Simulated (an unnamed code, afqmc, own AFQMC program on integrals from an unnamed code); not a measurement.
# CH3Cu: results and run times by method

CH3Cu has 5 atoms, and is taken here as neutral and with spin multiplicity 3, which need not be its ground state. A run at the CCSDT(Q)/def2-SVP level (60 basis functions) needed 50 s in the unnamed code, on one NVIDIA H100 GPU and 2 threads of an AMD EPYC 7R13 (Zen 3).

Neighbour distances: Cu–C 1.99 Å, C–H 1.09 Å. Single points, run with the unnamed code. Settings: def2-SVP (60 functions); unrestricted.

| Method | Energy (hartree) | Correlation energy (hartree) | Dipole (D) | Wall time | Hardware | Notes |
| --- | --- | --- | --- | --- | --- | --- |
| PBE | −1679.74216 | – | – | 7.5 s | 1 thread, AMD EPYC 7R13 (Zen 3) |  |
| r²SCAN | −1680.01538 | – | 0.81 | 6.5 s | 1 thread, AMD EPYC 7R13 (Zen 3) | also forces |
| HF | −1678.22976 | – | – | 3.3 s | 1 thread, AMD EPYC 7R13 (Zen 3) |  |
| B3LYP | −1680.10312 | – | – | 2.9 s | 1 thread, AMD EPYC 7R13 (Zen 3) |  |
| r²SCANh | −1679.99483 | – | – | 4.7 s | 1 thread, AMD EPYC 7R13 (Zen 3) |  |
| ωB97M-V | −1679.92335 | – | 0.73 | 28 s | 1 thread, AMD EPYC 7R13 (Zen 3) | also forces |
| B2PLYP | −1679.65258 | – | – | 4.8 s | 1 thread, AMD EPYC 7R13 (Zen 3) | 10 frozen orbitals |
| RPA@PBE | −1678.80653 | −0.63945 | – | 6.0 s | 1 thread, AMD EPYC 7R13 (Zen 3) | 10 frozen orbitals |
| CCSDT(Q) | −1678.63620 | −0.40643 | – | 50 s | 1 × NVIDIA H100 + 2 threads, AMD EPYC 7R13 (Zen 3) | 10 frozen orbitals |

No ratio to PBE is drawn for the higher levels, because of different hardware or settings or searches for a lower state. The T1 diagnostic reaches 0.087, so coupled cluster is less dependable here than usual.

Another geometry was used too. Neighbour distances: Cu–C 1.90 Å, C–H 1.09 Å. Single point, computed with afqmc (an in-house AFQMC program). Settings: def2-TZVP (94 functions); unrestricted; 18 correlated electrons; integrals made beforehand. AFQMC/CISD (phaseless, with the CISD trial state; statistical error 0.27 millihartree) result: energy −1679.03911 hartree.

The geometry is the same as just above. Single points, run with the unnamed code. Settings: unrestricted.

| Method | Basis | Energy (hartree) | Correlation energy (hartree) | Wall time | Hardware | Notes |
| --- | --- | --- | --- | --- | --- | --- |
| PBE | def2-TZVP (94 functions) | −1680.04056 | – | 7.0 s | 1 thread, AMD EPYC 7R13 (Zen 3) |  |
| CCSD(T) | def2-TZVPP (137 functions) | −1679.11922 | −0.60684 | 21 s | 1 × NVIDIA H100 + 1 thread, AMD EPYC 7R13 (Zen 3) | 10 frozen orbitals |

No ratio is drawn from the two times, since the runs differ in hardware and settings. The T1 diagnostic reaches 0.070, so coupled cluster is less dependable here than usual.

The CCSDT(Q)/def2-SVP run was launched with `dft run in.yaml --threads 2 --pin off --events-out ev --progress --plain --max-ram 24576MiB --backend cuda --devices 0, --max-vram 18GiB`.

Times are wall-clock times, each measured once on a shared host, where other jobs can slow it. Other jobs may have used the GPU too. The unnamed code was a development build of December 2026, and later builds may differ in speed. Unless noted, its times include a search for a lower state from other starts. The results hold for the settings shown, and need not be converged.
